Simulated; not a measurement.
# What PBEsol and r²SCAN cost for SnTe2

The system is a crystal of composition SnTe2. A relaxation of cell and atoms at the r²SCAN level (9 atoms, 3×3×4 k mesh) finished in 5.7 min, on 2 threads of an AMD EPYC 7R43 (Zen 3). Every run below took under ten minutes.

Starting cell: 9 atoms, space group P6_422, edges of 7.151, 7.151 and 7.831 Å, angles of 90°, 90° and 120°, 38.53 Å³ per atom. Relaxation of cell and atoms, computed with an electronic-structure code. Settings: plane waves to 500 eV with PAW; a 3×3×4 k mesh; no spin polarisation. r²SCAN took 5.7 min on 2 threads of an AMD EPYC 7R43 (Zen 3). Result: relaxed volume 53.12 Å³/atom, no gap.

Starting cell: 9 atoms, space group P6_422, edges of 7.180, 7.180 and 7.855 Å, angles of 90°, 90° and 120°, 38.96 Å³ per atom. Relaxation of cell and atoms, computed with an electronic-structure code. Settings: plane waves to 420 eV with PAW; a 3×3×4 k mesh; no spin polarisation. PBEsol took 1.8 min on 2 threads of an Arm Neoverse V2. Result: relaxed volume 51.02 Å³/atom, gap 0.40 eV.

The r²SCAN run was launched with `dft run input.yaml --threads 2 --pin off --max-ram 5120MiB --backend cpu --events-out ev --progress --plain --runs-dir out`.

Each time is the wall time of a single run on a shared host, where other jobs can slow it. The program was a development build of December 2026, and later builds may differ in speed. Gaps are read on the k mesh, which can miss the band edges. The results hold for the settings shown, and need not be converged.
